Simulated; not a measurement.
# C2H8CaSi: results and run times by method

C2H8CaSi has 12 atoms, and is taken here as neutral and with spin multiplicity 1. A run at the r²SCAN-D4/def2-SVP level (110 basis functions) took 2.8 s, on 2 threads of an Arm Neoverse V2. Every run below took under ten seconds.

Neighbour distances include: Ca–Si 3.14 Å, Ca–C 2.32 to 3.06 Å, Si–C 1.86 Å, C–C 1.53 Å. Single points, computed with an electronic-structure code. Each one ran with 2 threads of an Arm Neoverse V2.

| Method | Basis | Energy (hartree) | Wall time | Notes |
| --- | --- | --- | --- | --- |
| r²SCAN-D4 | def2-SVP (110 functions) | −1047.69126 | 2.8 s | no search from other starts |
| HF | STO-3G (40 functions) | −1034.91792 | 0.18 s |  |

No ratio is drawn from the two times, since the runs differ in settings.

The r²SCAN-D4/def2-SVP run was launched with `dft run input.yaml --threads 2 --pin off --max-ram 4350MiB --events-out events.jsonl --progress --plain --runs-dir runs`.

Times are wall-clock times, each measured once on a host shared with other jobs, which makes it rough. The program was a development build of December 2026, and later builds may differ in speed. Unless noted, its times include a search for a lower state from other starts. Results belong to these settings; their convergence is not shown here.
